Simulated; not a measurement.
# Timings for Ge7Si: PBEsol and r²SCAN

The system is a crystal of composition Ge7Si. A relaxation of cell and atoms at the r²SCAN level (8 atoms, 10×6×6 k mesh) finished in 7.8 min, on 1 thread of an Intel Xeon 6975P-C (Granite Rapids). Every run below took under ten minutes.

Starting cell: 8 atoms, space group Pm, edges of 3.975, 6.570 and 6.885 Å, angles of 90°, 22.48 Å³ per atom. Relaxation of cell and atoms, computed with an electronic-structure code. Settings: plane waves to 500 eV with PAW; a 10×6×6 k mesh; no spin polarisation. r²SCAN took 7.8 min on 1 thread of an Intel Xeon 6975P-C (Granite Rapids). Result: relaxed volume 22.42 Å³/atom, gap 0.22 eV.

Starting cell: 8 atoms, space group Pm, edges of 3.975, 6.562 and 6.886 Å, angles of 90°, 22.45 Å³ per atom. Relaxation of cell and atoms, computed with an electronic-structure code. Settings: plane waves to 420 eV with PAW; a 10×6×6 k mesh; no spin polarisation. PBEsol took 4.3 min on 1 thread of an Intel Xeon 6975P-C (Granite Rapids). Result: relaxed volume 22.39 Å³/atom, no gap.

The r²SCAN run was launched with `dft run input.yaml --threads 1 --pin off --max-ram 2560MiB --backend cpu --events-out ev --progress --plain --runs-dir out`.

Times are wall-clock times, each measured once on a host shared with other jobs, which makes it rough. The program was a development build of December 2026, and later builds may differ in speed. Gaps are read on the k mesh, which can miss the band edges. The results hold for the settings shown, and need not be converged.
